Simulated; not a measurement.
# How long does r²SCAN take for C2H9AlOS?

C2H9AlOS has 14 atoms, and is taken here as neutral and with spin multiplicity 1. A run at the r²SCAN-D4/def2-SVP level (123 basis functions) needed 2.7 s, on 2 threads of an Arm Neoverse V1. Every run below took under ten seconds.

Neighbour distances include: Al–S 2.49 Å, C–S 1.88 Å, Al–O 1.64 Å, Al–C 2.01 Å. No bond of normal length joins CH4 and CH5AlOS, which come within 2.61 Å. Single points, computed with an electronic-structure code. Each run used 2 threads of an Arm Neoverse V1.

| Method | Basis | Energy (hartree) | HOMO–LUMO gap (eV) | Wall time | Notes |
| --- | --- | --- | --- | --- | --- |
| r²SCAN-D4 | def2-SVP (123 functions) | −797.04731 | 5.70 | 2.7 s | no search from other starts |
| HF | STO-3G (42 functions) | −786.06066 | – | 0.20 s |  |

No ratio is drawn from the two times, since the runs differ in settings.

The r²SCAN-D4/def2-SVP run was launched with `dft run input.yaml --threads 2 --pin off --max-ram 5220MiB --events-out events.jsonl --progress --plain --runs-dir runs`.

Each time is the wall time of a single run on a host shared with other jobs, which makes it rough. The times of the program are those of a development build of December 2026. Unless noted, its times include a search for a lower state from other starts. Results belong to these settings; their convergence is not shown here.
